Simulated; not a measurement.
# The cost of calculations on La15CO24

The system is a supercell of composition La15CO24. A run at the HSE06 level (40 atoms, 1×1×1 shifted k mesh) finished in 3.6 min, on 8 threads of an Intel Xeon Platinum 8375C (Ice Lake), building on an earlier run.

Cell: 40 atoms, edges of 7.881, 7.881 and 12.376 Å, angles of 90°, 90° and 120°, 16.64 Å³ per atom. Single points with forces, computed with an electronic-structure code. Settings: a 1×1×1 shifted k mesh; spin-polarised; total moment held. Each one ran with 8 threads of an Intel Xeon Platinum 8375C (Ice Lake).

| Method | Basis | Gap (eV) | Largest force (eV/Å) | Net moment (μB) | Wall time | Notes |
| --- | --- | --- | --- | --- | --- | --- |
| PBE | PAW (an earlier set), 550 eV | 0.97 | 0.028 | 1.00 | 28 s |  |
| r²SCAN | PAW (an earlier set), 500 eV | 1.36 | 0.313 | 1.00 | 31 s |  |
| HSE06 | PAW (an earlier set), 420 eV | 2.24 | 0.436 | 1.00 | 3.6 min | started from an earlier run; also populations, field gradients and analysis of states |

No ratio to PBE is drawn for r²SCAN or HSE06, since the runs differ in settings.

The HSE06 run was launched with `dft run input.yaml --threads 8 --pin off --max-ram 19783MiB --backend cpu --events-out ev --progress --plain --runs-dir out`.

Times are wall-clock times, each measured once on a host shared with other jobs, which makes it rough. The times of the program are those of a development build of December 2026. With spin, its times can include a search for a lower state. Gaps lie between the cell's highest filled and lowest empty level on the k mesh. The 1×1×1 mesh is coarse, and a denser one would cost more. The results hold for the settings shown, and need not be converged.
